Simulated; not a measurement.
How long does r²SCAN take for In2H6S2?

In2H6S2 has 10 atoms, and is taken here as neutral and with spin multiplicity 1. A run at the r²SCAN-D4/def2-SVP level (118 basis functions) needed 1.8 s, on 2 threads of an Intel Xeon Platinum 8488C (Sapphire Rapids). Every run below took under ten seconds.

Neighbour distances: In–In 3.06 Å, In–S 2.43 to 2.98 Å, In–H 1.73 to 1.91 Å, S–H 1.33 to 1.34 Å. Single points, computed with an electronic-structure code. Each run used 2 threads of an Intel Xeon Platinum 8488C (Sapphire Rapids).

Method     Basis                     Energy (hartree)  HOMO–LUMO gap (eV)  Wall time  Notes
r²SCAN-D4  def2-SVP (118 functions)  −1180.08895       2.75                1.8 s      no search from other starts; core potential
HF         STO-3G (78 functions)     −12155.56072      –                   1.1 s

No cost ratio is given, since the runs differ in settings.

The r²SCAN-D4/def2-SVP run was launched with:
    dft run input.yaml --threads 2 --pin off --max-ram 5220MiB --events-out events.jsonl --progress --plain --runs-dir runs

Times are wall-clock times, each measured once on a shared host, where other jobs can slow it. The program was a development build of December 2026, and later builds may differ in speed. Unless noted, its times include a search for a lower state from other starts. The results hold for the settings shown, and need not be converged.
